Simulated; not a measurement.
# CH5OSSi: results and run times by method

CH5OSSi (SMILES O[SiH]1C[SH+]1) has 9 atoms, and is taken here with a charge of +1 and with spin multiplicity 1. A geometry optimisation at the PBE0/def2-SVP level (89 basis functions) took 25 s, on 2 threads of an Arm Neoverse V2.

Neighbour distances include: Si–S 2.49 Å, C–S 1.87 Å, Si–O 1.57 Å, Si–C 1.87 Å. Single points, run with an electronic-structure code. Hardware for each run: 1 thread of an Arm Neoverse N1.
- r²SCAN-D4 (def2-SVP, 89 functions; no search from other starts): 3.9 s; energy −803.35761 hartree
- HF (STO-3G, 33 functions): 0.30 s; energy −792.75045 hartree

No cost ratio is given, since the runs differ in settings.

Neighbour distances at the start include: Si–S 2.47 Å, Si–O 1.58 Å, C–S 1.87 Å, Si–C 1.87 Å. Geometry optimisation, run with an electronic-structure code. Settings: def2-SVP (89 functions); unrestricted. PBE0 took 25 s on 2 threads of an Arm Neoverse V2. Result: energy −803.08864 hartree.

The PBE0/def2-SVP run was launched with `dft run input.yaml --threads 2 --pin off --max-ram 3072MiB --backend cpu --events-out ev --progress --plain --runs-dir out`.

Each time is the wall time of a single run on a host shared with other jobs, which makes it rough. The times of the program are those of a development build of December 2026. Unless noted, its times include a search for a lower state from other starts. Results belong to these settings; their convergence is not shown here.
